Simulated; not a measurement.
# C3H2MgO: results and run times by method

C3H2MgO has 7 atoms, and is taken here as neutral and with spin multiplicity 1. A run at the r²SCAN-D4/def2-SVP level (84 basis functions) finished in 1.7 s, on 1 thread of an Intel Xeon Platinum 8488C (Sapphire Rapids). Every run below took under ten seconds.

Neighbour distances: Mg–C 2.24 Å, C–O 1.19 Å, C–C 1.26 to 1.37 Å, C–H 1.10 Å. Single points, computed with an electronic-structure code. Each one ran with 1 thread of an Intel Xeon Platinum 8488C (Sapphire Rapids).

| Method | Basis | Energy (hartree) | Wall time | Notes |
| --- | --- | --- | --- | --- |
| r²SCAN-D4 | def2-SVP (84 functions) | −390.37179 | 1.7 s | no search from other starts |
| HF | STO-3G (31 functions) | −384.09156 | 0.16 s |  |

No cost ratio is given, since the runs differ in settings.

The r²SCAN-D4/def2-SVP run was launched with `dft run input.yaml --threads 1 --pin off --max-ram 2610MiB --events-out events.jsonl --progress --plain --runs-dir runs`.

Each time is the wall time of a single run on a shared host, where other jobs can slow it. The times of the program are those of a development build of December 2026. Unless noted, its times include a search for a lower state from other starts. The results hold for the settings shown, and need not be converged.
